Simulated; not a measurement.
Timings for SiH2OCl: PBE, CCSD(T) and more

SiH2OCl (SMILES O[SiH+]Cl) has 5 atoms, and is taken here with a charge of +1 and with spin multiplicity 1. A run at the CCSD(T)/def2-TZVPP level (143 basis functions) needed 12 s, on 2 threads of an Arm Neoverse V1. Every run below took under a minute.

Neighbour distances: Si–Cl 1.95 Å, Si–O 1.56 Å, Si–H 1.46 Å, O–H 0.97 Å. Single points, run with an electronic-structure code. Settings: def2-TZVPP (143 functions). Each run used 2 threads of an Arm Neoverse V1.

Method     Energy (hartree)  Correlation energy (hartree)  HOMO–LUMO gap (eV)  Wall time  Notes
PBE-D4     −825.54161        –                             –                   1.2 s
r²SCAN-D4  −825.86324        –                             –                   2.9 s
B3LYP-D4   −825.99533        –                             –                   1.8 s
PBE0-D4    −825.60327        –                             7.95                1.6 s
ωB97M-V    −825.89337        –                             –                   6.0 s
CCSD(T)    −824.89515        −0.56905                      –                   12 s       11 frozen orbitals

With matching settings and hardware, r²SCAN-D4 took about 2.3 times as long as PBE-D4, ωB97M-V about 4.8 times and CCSD(T) about 9.6 times.

The CCSD(T) run was launched with:
    dft run in.yaml --threads 2 --pin off --events-out ev --progress --plain --max-ram 4352MiB

Times are wall-clock times, each measured once on a shared host, where other jobs can slow it. The program was a development build of December 2026, and later builds may differ in speed. Unless noted, its times include a search for a lower state from other starts. The results hold for the settings shown, and need not be converged.
